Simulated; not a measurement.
# The cost of calculations on C2H8O3SSi2

C2H8O3SSi2 (SMILES CC1O[SiH2]O[SiH](S)O1) has 16 atoms, and is taken here as neutral and with spin multiplicity 1. A run at the CCSD(T)/def2-SVP level (164 basis functions) needed 65 s, on 4 threads of an Arm Neoverse V1.

Neighbour distances include: Si–S 2.14 Å, Si–O 1.66 to 1.67 Å, C–O 1.40 to 1.41 Å, C–C 1.51 Å. Single points, computed with an electronic-structure code. Each run used 4 threads of an Arm Neoverse V1.

| Method | Basis | Energy (hartree) | Correlation energy (hartree) | HOMO–LUMO gap (eV) | Dipole (D) | Wall time | Notes |
| --- | --- | --- | --- | --- | --- | --- | --- |
| PBE0 | def2-SVPD (248 functions) | −1282.85128 | – | 7.80 | 0.76 | 12 s | also forces |
| MP2 | def2-TZVPP (393 functions) | −1282.22706 | −1.44715 | – | – | 18 s | 20 frozen orbitals |
| CCSD(T) | def2-SVP (164 functions) | −1281.28734 | −1.23724 | – | – | 65 s | 20 frozen orbitals |

No ratio to PBE0/def2-SVPD is drawn for MP2/def2-TZVPP or CCSD(T)/def2-SVP, since the runs differ in settings.

Another geometry was used too. Neighbour distances include: Si–S 2.13 Å, Si–O 1.62 to 1.63 Å, C–O 1.39 to 1.40 Å, C–C 1.52 Å. Single point, run with an electronic-structure code. Settings: def2-SVP (164 functions); no search from other starts. r²SCAN-D4 took 2.5 s on 4 threads of an Arm Neoverse V1. Result: energy −1283.29449 hartree.

The CCSD(T)/def2-SVP run was launched with `dft run input.yaml --threads 4 --pin off --max-ram 7830MiB --events-out events.jsonl --progress --plain --runs-dir runs`.

Each time is the wall time of a single run on a host shared with other jobs, which makes it rough. The program was a development build of December 2026, and later builds may differ in speed. Unless noted, its times include a search for a lower state from other starts. The results hold for the settings shown, and need not be converged.
